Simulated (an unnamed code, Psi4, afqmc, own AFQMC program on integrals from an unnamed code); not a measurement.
The cost of calculations on CH

CH has 2 atoms, and is taken here as neutral and with spin multiplicity 2. A run at the full CI/cc-pVTZ level (44 basis functions) finished in 14 s in the unnamed code, on one NVIDIA H100 GPU and 2 threads of an AMD EPYC 7R13 (Zen 3).

Neighbour distances: C–H 1.12 Å. Single points, run with the unnamed code.

Method    Basis                   Energy (hartree)  Correlation energy (hartree)  Wall time  Hardware                                            Notes
PBE       cc-pVQZ (85 functions)  −38.43202         –                             1.5 s      1 × NVIDIA H100 + 2 threads, AMD EPYC 7R13 (Zen 3)  unrestricted
r²SCAN    cc-pVQZ (85 functions)  −38.46650         –                             2.0 s      1 × NVIDIA H100 + 2 threads, AMD EPYC 7R13 (Zen 3)  unrestricted
HF        cc-pVQZ (85 functions)  −38.28719         –                             0.42 s     1 thread, AMD EPYC 7R13 (Zen 3)                     unrestricted
B3LYP     cc-pVQZ (85 functions)  −38.49905         –                             1.4 s      1 × NVIDIA H100 + 2 threads, AMD EPYC 7R13 (Zen 3)  unrestricted
PBE0      cc-pVQZ (85 functions)  −38.44014         –                             1.2 s      1 × NVIDIA H100 + 2 threads, AMD EPYC 7R13 (Zen 3)  unrestricted
ωB97M-V   cc-pVQZ (85 functions)  −38.47618         –                             1.6 s      1 × NVIDIA H100 + 2 threads, AMD EPYC 7R13 (Zen 3)  unrestricted
B2PLYP    cc-pVQZ (85 functions)  −38.46104         –                             1.8 s      1 × NVIDIA H100 + 2 threads, AMD EPYC 7R13 (Zen 3)  1 frozen orbital; unrestricted
RPA@PBE   cc-pVQZ (85 functions)  −38.51374         −0.23525                      1.9 s      1 × NVIDIA H100 + 2 threads, AMD EPYC 7R13 (Zen 3)  1 frozen orbital; unrestricted
CCSD(T)   cc-pVQZ (85 functions)  −38.41878         −0.13959                      2.6 s      1 thread, AMD EPYC 7R13 (Zen 3)                     1 frozen orbital; restricted open-shell
CCSDT(Q)  cc-pVQZ (85 functions)  −38.41949         −0.14030                      3.1 s      1 × NVIDIA H100 + 2 threads, AMD EPYC 7R13 (Zen 3)  1 frozen orbital; restricted open-shell
CCSDTQ    cc-pVTZ (44 functions)  −38.41108         −0.13418                      8.5 s      1 × NVIDIA H100 + 2 threads, AMD EPYC 7R13 (Zen 3)  1 frozen orbital; restricted open-shell
full CI   cc-pVTZ (44 functions)  −38.41108         –                             14 s       1 × NVIDIA H100 + 2 threads, AMD EPYC 7R13 (Zen 3)  1 frozen orbital; restricted open-shell

No ratio to PBE/cc-pVQZ is drawn for the higher levels, because of different hardware or settings or searches for a lower state. ⟨S²⟩ of the unrestricted determinant reaches 1.10, against 0.75 for a pure spin state. CCSDT(Q)/cc-pVQZ lies 0.71 millihartree below CCSD(T)/cc-pVQZ.

Neighbour distances at the start: C–H 1.12 Å. Geometry optimisations, computed with the unnamed code. Settings: def2-TZVPP (45 functions); unrestricted. Hardware for each run: 1 thread of an Arm Neoverse V1.

Method     Energy (hartree)  Correlation energy (hartree)  Dipole (D)  Wall time  Notes
PBE-D4     −38.43068         –                             1.40        4.9 s
r²SCAN-D4  −38.46491         –                             1.34        6.3 s
B3LYP-D4   −38.49776         –                             1.49        3.0 s
B2PLYP     −38.45739         –                             –           5.4 s      1 frozen orbital
MP2        −38.37817         −0.09209                      –           1.4 s      1 frozen orbital

No ratio to PBE-D4 is drawn for the higher levels, because of different settings or possibly different numbers of steps. ⟨S²⟩ of the unrestricted determinant reaches 1.10, against 0.75 for a pure spin state.

Neighbour distances: C–H 1.12 Å. Single point, run with afqmc (an in-house AFQMC program). Settings: cc-pVQZ (85 functions); restricted open-shell; 5 correlated electrons; integrals made beforehand. AFQMC/HF (phaseless, with the HF trial state; statistical error 0.68 millihartree) result: energy −38.41610 hartree.

Neighbour distances: C–H 1.12 Å. Single points, run with Psi4 1.11. Settings: def2-TZVPPD (54 functions); unrestricted. Each one ran with 1 thread of an Intel Xeon at 2.5 GHz (Skylake/Cascade Lake).

Method   Energy (hartree)  Correlation energy (hartree)  Dipole (D)  Notes
PBE      −38.43062         –                             1.41        also forces
M06-L    −38.48235         –                             1.45        also forces
HF       −38.28269         –                             1.58        also forces
ωB97M-V  −38.47497         –                             1.46
B2PLYP   −38.45855         –                             –           1 frozen orbital; density fitting for correlation
MP2      −38.38355         −0.10087                      –           1 frozen orbital
MP3      −38.40202         −0.11934                      –           1 frozen orbital
CCSD(T)  −38.41167         −0.12899                      –           1 frozen orbital

MP2 gives 78 % of the correlation energy of CCSD(T).

The full CI/cc-pVTZ run was launched with:
    dft run in.yaml --threads 2 --pin off --events-out ev --progress --plain --max-ram 16896MiB --backend cuda --devices 0, --max-vram 18GiB

Times are wall-clock times, each measured once on a host shared with other jobs, which makes it rough. Other jobs may have used the GPU too. The unnamed code was a development build of December 2026, and later builds may differ in speed. Unless noted, its times include a search for a lower state from other starts. Results belong to these settings; their convergence is not shown here.
